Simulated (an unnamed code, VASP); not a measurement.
# Timings for Sb: PBE, HSE06 and more

The system is a periodic cell of composition Sb. A run at the HSE06 level (1 atom, 1×1×1 k mesh) finished in 24 s in the unnamed code, on 4 threads of an Arm Neoverse V1.

Cell: 1 atom, edges of 14.000, 14.400 and 14.800 Å, angles of 90°. Single points, run with the unnamed code. Settings: a 1×1×1 k mesh; spin-polarised; symmetry off. Each one ran with 4 threads of an Arm Neoverse V1.

| Method | Basis | Gap (eV) | Net moment (μB) | Wall time |
| --- | --- | --- | --- | --- |
| BLYP | PAW (another set), 420 eV | 1.41 | 3.00 | 36 s |
| revPBE | PAW (another set), 420 eV | 2.04 | 3.00 | 10 s |
| r²SCAN | PAW (another set), 500 eV | 2.98 | 3.00 | 9.5 min |
| HSE06 | PAW (another set), 420 eV | 3.17 | 3.00 | 24 s |
| PBE0 | PAW (another set), 420 eV | 3.91 | 3.00 | 21 s |

No ratio to BLYP is drawn for r²SCAN, HSE06 or PBE0, because of different settings or searches for a lower state. From BLYP to HSE06 the gap goes from 1.41 to 3.17 eV.

The cell is the same as above. Single points with populations, run with VASP 6.6.1. Settings: a 1×1×1 k mesh; spin-polarised; symmetry off. Each run used 1 MPI rank on an Intel Xeon.

| Method | Basis | Gap (eV) | Net moment (μB) |
| --- | --- | --- | --- |
| PBE | PAW (Sb), 400 eV | 1.92 | 3.00 |
| r²SCAN | PAW (Sb), 440 eV | 2.95 | 3.00 |
| HSE06 | PAW (Sb), 400 eV | 3.18 | 3.00 |

From PBE to HSE06 the gap goes from 1.92 to 3.18 eV.

The HSE06 (unnamed code) run was launched with `dft run input.yaml --threads 4 --pin off --max-ram 10240MiB --backend cpu --events-out ev --progress --plain --runs-dir out`.

Each time is the wall time of a single run on a host shared with other jobs, which makes it rough. The unnamed code was a development build of December 2026, and later builds may differ in speed. With spin, its times can include a search for a lower state. Gaps lie between the cell's highest filled and lowest empty level on the k mesh. The results hold for the settings shown, and need not be converged.
